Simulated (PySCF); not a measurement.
# C4H4BrNO2 at 2 levels of theory: results, times and hardware

C4H4BrNO2 (SMILES COc1oncc1Br) has 12 atoms, and is taken here as neutral and with spin multiplicity 1. A run at the B3LYP/def2-SVP level (150 basis functions) took 8.2 s in PySCF, on 1 thread of an Arm Neoverse V1.

Neighbour distances include: C–Br 1.87 Å, N–O 1.37 Å, C–O 1.32 to 1.42 Å, C–N 1.30 Å. NMR calculation, computed with PySCF 2.14.0 (with in-house routines). Settings: pcSseg-1 (180 functions); density fitting; continuum solvent, dimethylsulfoxide. WP04 took 21 s on 1 thread of an Arm Neoverse V1. Result: mean C shielding 49.3 ppm, mean H shielding 26.60 ppm, HOMO–LUMO gap 5.41 eV.

The geometry is the same as above. Single point, computed with PySCF 2.14.0 (with in-house routines). Settings: def2-SVP (150 functions); density fitting; continuum solvent, dimethylsulfoxide. B3LYP took 8.2 s on 1 thread of an Arm Neoverse V1. Result: energy −2933.56061 hartree, HOMO–LUMO gap 6.11 eV, dipole 2.39 D.

Each time is the wall time of a single run on a shared host, where other jobs can slow it. The results hold for the settings shown, and need not be converged.
